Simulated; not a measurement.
# How long does r²SCAN take for GePNH6F?

GePNH6F (SMILES N[PH+](F)[GeH3]) has 10 atoms, and is taken here with a charge of +1 and with spin multiplicity 1. A run at the r²SCAN-D4/def2-SVP level (108 basis functions) needed 0.98 s, on 2 threads of an Intel Xeon 6975P-C (Granite Rapids). Every run below took under ten seconds.

Neighbour distances include: Ge–P 2.36 Å, P–F 1.61 Å, P–N 1.62 Å, Ge–H 1.49 to 1.50 Å. Single points, computed with an electronic-structure code. Hardware for each run: 2 threads of an Intel Xeon 6975P-C (Granite Rapids).

| Method | Basis | Energy (hartree) | HOMO–LUMO gap (eV) | Wall time | Notes |
| --- | --- | --- | --- | --- | --- |
| r²SCAN-D4 | def2-SVP (108 functions) | −2575.72939 | 6.45 | 0.98 s | no search from other starts |
| HF | STO-3G (43 functions) | −2543.78291 | – | 0.14 s |  |

No ratio is drawn from the two times, since the runs differ in settings.

The r²SCAN-D4/def2-SVP run was launched with `dft run input.yaml --threads 2 --pin off --max-ram 4350MiB --events-out events.jsonl --progress --plain --runs-dir runs`.

Each time is the wall time of a single run on a shared host, where other jobs can slow it. The program was a development build of December 2026, and later builds may differ in speed. Unless noted, its times include a search for a lower state from other starts. Results belong to these settings; their convergence is not shown here.
